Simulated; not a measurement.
# What PBE and r²SCAN cost for Ge4N3

The system is a crystal of composition Ge4N3. A run at the r²SCAN level (7 atoms, 8×8×8 k mesh) took 64 s, on 1 thread of an AMD EPYC 7R43 (Zen 3).

Starting cell: 7 atoms, space group I-4, edges of 5.656 Å, angles of 116.8°, 116.8° and 95.7°, 19.07 Å³ per atom. Relaxation of cell and atoms, run with an electronic-structure code. Settings: plane waves to 420 eV with PAW; a 4×4×4 k mesh; no spin polarisation. PBE took 1.8 min on 1 thread of an AMD EPYC 7R43 (Zen 3). Result: relaxed volume 15.95 Å³/atom, no gap.

Another cell: 7 atoms, edges of 5.665 Å, angles of 126.3°, 126.3° and 79.4°, 16.31 Å³ per atom. Single point with forces and stress, run with an electronic-structure code. Settings: plane waves to 500 eV with PAW; an 8×8×8 k mesh; no spin polarisation. r²SCAN took 64 s on 1 thread of an AMD EPYC 7R43 (Zen 3). Result: no gap, pressure −3.6 GPa, largest force 0.532 eV/Å.

The forces show that the atoms are well away from equilibrium.

The r²SCAN run was launched with `dft run input.yaml --threads 1 --pin off --max-ram 2560MiB --backend cpu --events-out ev --progress --plain --runs-dir out`.

Times are wall-clock times, each measured once on a host shared with other jobs, which makes it rough. The program was a development build of December 2026, and later builds may differ in speed. Results belong to these settings; their convergence is not shown here.
